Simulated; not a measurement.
# Al2BHCl2 at 4 levels of theory: results, times and hardware

Al2BHCl2 (SMILES [Cl][Al]1[BH][Al]1[Cl]) has 6 atoms, and is taken here as neutral and with spin multiplicity 1. A run at the CCSD(T)/def2-SVP level (91 basis functions) needed 4.2 s, on 1 thread of an Intel Xeon 6975P-C (Granite Rapids). Every run below took under a minute.

Neighbour distances: Al–Cl 2.12 Å, Al–Al 2.83 Å, Al–B 2.02 Å, B–H 1.21 Å. Single points, computed with an electronic-structure code. Each run used 1 thread of an Intel Xeon 6975P-C (Granite Rapids).

| Method | Basis | Energy (hartree) | Correlation energy (hartree) | HOMO–LUMO gap (eV) | Dipole (D) | Wall time | Notes |
| --- | --- | --- | --- | --- | --- | --- | --- |
| PBE0 | def2-TZVPD (224 functions) | −1430.26248 | – | 3.82 | 1.37 | 9.9 s | also forces |
| MP2 | def2-TZVPP (213 functions) | −1428.82046 | −0.62001 | – | – | 6.0 s | 21 frozen orbitals |
| CCSD(T) | def2-SVP (91 functions) | −1428.22075 | −0.53097 | – | – | 4.2 s | 21 frozen orbitals |

No ratio to PBE0/def2-TZVPD is drawn for MP2/def2-TZVPP or CCSD(T)/def2-SVP, since the runs differ in settings.

Another geometry was used too. Neighbour distances: Al–Cl 2.06 Å, Al–Al 2.68 Å, Al–B 2.01 Å, B–H 1.21 Å. Single point, run with an electronic-structure code. Settings: def2-SVP (91 functions); no search from other starts. r²SCAN-D4 took 2.4 s on 1 thread of an Intel Xeon 6975P-C (Granite Rapids). Result: energy −1430.18691 hartree, HOMO–LUMO gap 2.54 eV.

The CCSD(T)/def2-SVP run was launched with `dft run input.yaml --threads 1 --pin off --max-ram 2610MiB --events-out events.jsonl --progress --plain --runs-dir runs`.

Each time is the wall time of a single run on a shared host, where other jobs can slow it. The times of the program are those of a development build of December 2026. Unless noted, its times include a search for a lower state from other starts. Results belong to these settings; their convergence is not shown here.
